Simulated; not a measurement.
# Timings for GeSiNH7O2: PBE, CCSD(T) and more

GeSiNH7O2 (SMILES O[SiH2][NH][GeH2][OH]) has 12 atoms, and is taken here as neutral and with spin multiplicity 1. A run at the CCSD(T)/def2-TZVPP level (281 basis functions) finished in 5.5 s, on one NVIDIA H100 GPU and 2 threads of an AMD EPYC 7R13 (Zen 3).

Neighbour distances include: Ge–O 1.80 Å, Ge–N 1.82 Å, Si–O 1.64 Å, Si–N 1.73 Å. Single points, run with an electronic-structure code. Hardware for each run: one NVIDIA H100 GPU and 2 threads of an AMD EPYC 7R13 (Zen 3).

| Method | Basis | Energy (hartree) | Correlation energy (hartree) | HOMO–LUMO gap (eV) | Dipole (D) | Wall time | Notes |
| --- | --- | --- | --- | --- | --- | --- | --- |
| PBE-D4 | def2-TZVPP (281 functions) | −2575.43135 | – | 5.55 | 2.87 | 2.2 s | also forces |
| r²SCAN-D4 | def2-TZVPP (281 functions) | −2575.98976 | – | 6.31 | 2.93 | 2.3 s | also forces |
| B3LYP-D4 | def2-TZVPP (281 functions) | −2576.21410 | – | 7.26 | 2.97 | 3.5 s | also forces |
| PBE0-D4 | def2-TZVPP (281 functions) | −2575.52101 | – | 7.79 | – | 3.1 s |  |
| ωB97X-V | def2-TZVPP (281 functions) | −2575.82382 | – | 12.18 | – | 5.5 s |  |
| B2PLYP | def2-TZVPP (281 functions) | −2575.49936 | – | – | – | 3.8 s | 17 frozen orbitals |
| MP2 | def2-QZVPP (540 functions) | −2574.25041 | −1.40749 | – | – | 4.6 s | 17 frozen orbitals |
| CCSD(T) | def2-TZVPP (281 functions) | −2573.92870 | −1.14777 | – | – | 5.5 s | 17 frozen orbitals |

No ratio to PBE-D4/def2-TZVPP is drawn for the higher levels, because of different settings or a GPU on a shared host.

The CCSD(T)/def2-TZVPP run was launched with `dft run in.yaml --threads 2 --pin off --events-out ev --progress --plain --max-ram 22528MiB --backend cuda --devices 0, --max-vram 18GiB`.

Each time is the wall time of a single run on a shared host, where other jobs can slow it. Other jobs may have used the GPU too. The program was a development build of December 2026, and later builds may differ in speed. Unless noted, its times include a search for a lower state from other starts. Results belong to these settings; their convergence is not shown here.
